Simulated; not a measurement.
# How long does PBE0 take for Sr4OCl6?

The system is a periodic cell of composition Sr4OCl6. A run at the PBE0 level (22 atoms, 6×6×2 k mesh) took 6.5 min, on 6 threads of an Intel Xeon Platinum 8488C (Sapphire Rapids).

Cell: 22 atoms, space group P6_3mc, edges of 9.491, 9.491 and 7.228 Å, angles of 90°, 90° and 120°, 25.63 Å³ per atom. Single points with forces, stress, DOS, Bader charges, populations and fields on a grid, computed with an electronic-structure code. Settings: no spin polarisation. Each one ran with 6 threads of an Intel Xeon Platinum 8488C (Sapphire Rapids).

| Method | Basis | k mesh | Gap (eV) | Pressure (GPa) | Largest force (eV/Å) | Wall time | Notes |
| --- | --- | --- | --- | --- | --- | --- | --- |
| r²SCAN | PAW (an earlier set), 500 eV | 6×6×4 | 5.34 | 0.0 | 0.006 | 3.5 min | also bands on a path |
| PBE0 | PAW (an earlier set), 420 eV | 6×6×2 | 6.82 | 0.1 | 0.065 | 6.5 min |  |

No ratio is drawn from the two times, since the runs differ in settings.

Starting cell: 22 atoms, space group P6_3mc, edges of 9.451, 9.451 and 7.204 Å, angles of 90°, 90° and 120°, 25.33 Å³ per atom. Relaxation of cell and atoms, computed with an electronic-structure code. Settings: plane waves to 500 eV with PAW (an earlier set); a 6×6×4 k mesh; no spin polarisation. r²SCAN took 3.4 min on 6 threads of an Intel Xeon Platinum 8488C (Sapphire Rapids). Result: relaxed volume 25.63 Å³/atom, gap 5.34 eV.

The PBE0 run was launched with `dft run input.yaml --threads 6 --pin off --max-ram 14336MiB --backend cpu --events-out ev --progress --plain --runs-dir out`.

Times are wall-clock times, each measured once on a shared host, where other jobs can slow it. The program was a development build of December 2026, and later builds may differ in speed. Gaps are read on the k mesh, which can miss the band edges. The results hold for the settings shown, and need not be converged.
